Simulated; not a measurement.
# AlSiHClF2 at 2 levels of theory: results, times and hardware

AlSiHClF2 (SMILES F[Si][AlH-]([F])[Cl]) has 6 atoms, and is taken here with a charge of −1 and with spin multiplicity 3, which need not be its ground state. A run at the r²SCAN-D4/def2-SVPD level (129 basis functions) needed 4.5 s, on 2 threads of an Intel Xeon Platinum 8375C (Ice Lake). Every run below took under ten seconds.

Neighbour distances include: Al–Cl 2.12 Å, Al–Si 2.37 Å, Si–F 1.74 Å, Al–F 1.70 Å. Single points, run with an electronic-structure code. Settings: unrestricted. Hardware for each run: 2 threads of an Intel Xeon Platinum 8375C (Ice Lake).
- r²SCAN-D4 (def2-SVPD, 129 functions; no search from other starts): 4.5 s; energy −1192.01192 hartree
- HF (STO-3G, 38 functions): 0.44 s; energy −1175.83849 hartree

No ratio is drawn from the two times, since the runs differ in settings.

The r²SCAN-D4/def2-SVPD run was launched with `dft run input.yaml --threads 2 --pin off --max-ram 4350MiB --events-out events.jsonl --progress --plain --runs-dir runs`.

Times are wall-clock times, each measured once on a shared host, where other jobs can slow it. The times of the program are those of a development build of December 2026. Unless noted, its times include a search for a lower state from other starts. The results hold for the settings shown, and need not be converged.
